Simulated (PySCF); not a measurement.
# How long does PBE0 take for C7H12N?

C7H12N (SMILES C#CC1C[N+](C)(C)C1) has 20 atoms, and is taken here with a charge of +1 and with spin multiplicity 1. An NMR calculation at the PBE0/pcSseg-1 level (196 basis functions) needed 32 s in PySCF, on 1 thread of an Arm Neoverse V1. Every run below took under a minute.

Neighbour distances: C–N 1.46 to 1.50 Å, C–C 1.20 to 1.54 Å, C–H 1.05 to 1.09 Å. NMR calculations, run with PySCF 2.14.0 (with in-house routines). Settings: density fitting. Hardware for each run: 1 thread of an Arm Neoverse V1.

| Method | Basis | Mean C shielding (ppm) | Mean H shielding (ppm) | HOMO–LUMO gap (eV) | Wall time | Notes |
| --- | --- | --- | --- | --- | --- | --- |
| BLYP | cc-pVDZ (172 functions) | 131.6 | 28.23 | 5.90 | 39 s |  |
| PBE0 | pcSseg-1 (196 functions) | 123.7 | 28.08 | 8.13 | 32 s | also field gradients |

No ratio is drawn from the two times, since the runs differ in settings.

Each time is the wall time of a single run on a host shared with other jobs, which makes it rough. The results hold for the settings shown, and need not be converged.
